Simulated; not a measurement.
# SnH2O2ClF at 2 levels of theory: results, times and hardware

SnH2O2ClF has 7 atoms, and is taken here with a charge of +1 and with spin multiplicity 2. A run at the B97M-V/def2-mTZVPP level (145 basis functions) needed 46 s, on 4 threads of an Arm Neoverse V2. Every run below took under a minute.

Neighbour distances: Sn–Cl 2.28 Å, Sn–F 1.90 Å, Sn–O 1.93 Å, O–H 0.96 Å. Single points, computed with an electronic-structure code. Settings: unrestricted. Hardware for each run: 4 threads of an Arm Neoverse V2.
- LDA (x2c-TZVPPall, 223 functions; scalar-relativistic; also forces): 20 s; energy −6880.56723 hartree
- B97M-V (def2-mTZVPP, 145 functions; density fitting; core potential): 46 s; energy −925.60451 hartree

No ratio is drawn from the two times, since the runs differ in settings.

The B97M-V/def2-mTZVPP run was launched with `dft run in.yaml --threads 4 --pin off --events-out ev --progress --plain --max-ram 10444MiB`.

Each time is the wall time of a single run on a shared host, where other jobs can slow it. The times of the program are those of a development build of December 2026. Unless noted, its times include a search for a lower state from other starts. Results belong to these settings; their convergence is not shown here.
